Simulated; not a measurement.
# The cost of calculations on Cr2HgO4

The system is a crystal of composition Cr2HgO4. A relaxation of cell and atoms at the r²SCAN level (14 atoms, 6×6×6 k mesh) needed 7.9 min, on 1 thread of an Arm Neoverse V1. Every run below took under ten minutes.

Starting cell: 14 atoms, space group Fd-3m, edges of 6.197 Å, angles of 60°, 12.02 Å³ per atom. Relaxations of cell and atoms, computed with an electronic-structure code. Further output: populations. Settings: a 6×6×6 k mesh; spin-polarised.

| Method | Basis | Relaxed volume (Å³/atom) | Gap (eV) | Net moment (μB) | Wall time | Hardware |
| --- | --- | --- | --- | --- | --- | --- |
| PBE | PAW, 420 eV | 12.03 | none | 11.99 | 4.7 min | 1 thread, Intel Xeon at 2.5 GHz (Skylake/Cascade Lake) |
| r²SCAN | PAW, 500 eV | 11.71 | 0.77 | 12.00 | 7.9 min | 1 thread, Arm Neoverse V1 |

No cost ratio is given, since the runs differ in hardware and settings.

The r²SCAN run was launched with `dft run input.yaml --threads 1 --pin off --max-ram 2560MiB --backend cpu --events-out ev --progress --plain --runs-dir out`.

Times are wall-clock times, each measured once on a host shared with other jobs, which makes it rough. The times of the program are those of a development build of December 2026. With spin, its times can include a search for a lower state. Gaps are read on the k mesh, which can miss the band edges. Some runs may not have reached the lowest state. The results hold for the settings shown, and need not be converged.
